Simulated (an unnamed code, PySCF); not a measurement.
# The cost of calculations on C6H2F2O

C6H2F2O (SMILES C#CC1(F)C=C(F)C1=O) has 11 atoms, and is taken here as neutral and with spin multiplicity 1. A run at the CCSD(T)/def2-SVP level (136 basis functions) took 35 s in the unnamed code, on 4 threads of an Arm Neoverse V1.

Neighbour distances: C–F 1.31 to 1.38 Å, C–O 1.19 Å, C–C 1.21 to 1.59 Å, C–H 1.07 to 1.09 Å. Single points, run with the unnamed code. Each run used 4 threads of an Arm Neoverse V1.

| Method | Basis | Energy (hartree) | Correlation energy (hartree) | Wall time | Notes |
| --- | --- | --- | --- | --- | --- |
| MP2 | def2-TZVPP (307 functions) | −503.79202 | −1.62484 | 9.9 s | 9 frozen orbitals |
| CCSD(T) | def2-SVP (136 functions) | −502.93808 | −1.37379 | 35 s | 9 frozen orbitals |

No cost ratio is given, since the runs differ in settings.

Another geometry was used too. Neighbour distances: C–F 1.31 to 1.37 Å, C–O 1.19 Å, C–C 1.20 to 1.58 Å, C–H 1.06 to 1.08 Å. NMR calculation, computed with PySCF 2.14.0 (with in-house routines). Settings: pcSseg-1 (163 functions); density fitting; continuum solvent, cyclohexane; HSE06. Result: mean C shielding 55.2 ppm, mean H shielding 26.05 ppm, HOMO–LUMO gap 4.91 eV.

Another geometry was used too. Neighbour distances: C–F 1.32 to 1.38 Å, C–O 1.19 Å, C–C 1.20 to 1.58 Å, C–H 1.05 to 1.07 Å. Single point, run with the unnamed code. Settings: def2-SVP (136 functions); no search from other starts. r²SCAN-D4 took 1.8 s on 4 threads of an Arm Neoverse V1. Result: energy −503.96279 hartree.

The CCSD(T)/def2-SVP run was launched with `dft run input.yaml --threads 4 --pin off --max-ram 7830MiB --events-out events.jsonl --progress --plain --runs-dir runs`.

Times are wall-clock times, each measured once on a shared host, where other jobs can slow it. The unnamed code was a development build of December 2026, and later builds may differ in speed. Unless noted, its times include a search for a lower state from other starts. Results belong to these settings; their convergence is not shown here.
